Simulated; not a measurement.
# How long does PBE0 take for GeSiH2ICl?

GeSiH2ICl (SMILES Cl[SiH2][Ge][I]) has 6 atoms, and is taken here as neutral and with spin multiplicity 3, which need not be its ground state. A run at the PBE0/def2-TZVPD level (220 basis functions) needed 15 s, on 2 threads of an Arm Neoverse V2. Every run below took under a minute.

Neighbour distances: Ge–I 2.58 Å, Ge–Si 2.39 Å, Si–Cl 2.03 Å, Si–H 1.47 Å. Single points, computed with an electronic-structure code. Settings: unrestricted. Hardware for each run: 2 threads of an Arm Neoverse V2.

| Method | Basis | Energy (hartree) | Wall time | Notes |
| --- | --- | --- | --- | --- |
| r²SCAN-D4 | def2-SVP (104 functions) | −3125.18953 | 4.2 s | no search from other starts; core potential |
| HF | STO-3G (65 functions) | −9643.84067 | 1.0 s |  |

No cost ratio is given, since the runs differ in settings.

Another geometry was used too. Neighbour distances: Ge–I 2.62 Å, Ge–Si 2.51 Å, Si–Cl 2.12 Å, Si–H 1.50 Å. Single point, run with an electronic-structure code. Settings: def2-TZVPD (220 functions); unrestricted; core potential. PBE0 took 15 s on 2 threads of an Arm Neoverse V2. Result: energy −3125.14169 hartree.

The PBE0/def2-TZVPD run was launched with `dft run input.yaml --threads 2 --pin off --max-ram 4350MiB --events-out events.jsonl --progress --plain --runs-dir runs`.

Times are wall-clock times, each measured once on a shared host, where other jobs can slow it. The times of the program are those of a development build of December 2026. Unless noted, its times include a search for a lower state from other starts. Results belong to these settings; their convergence is not shown here.
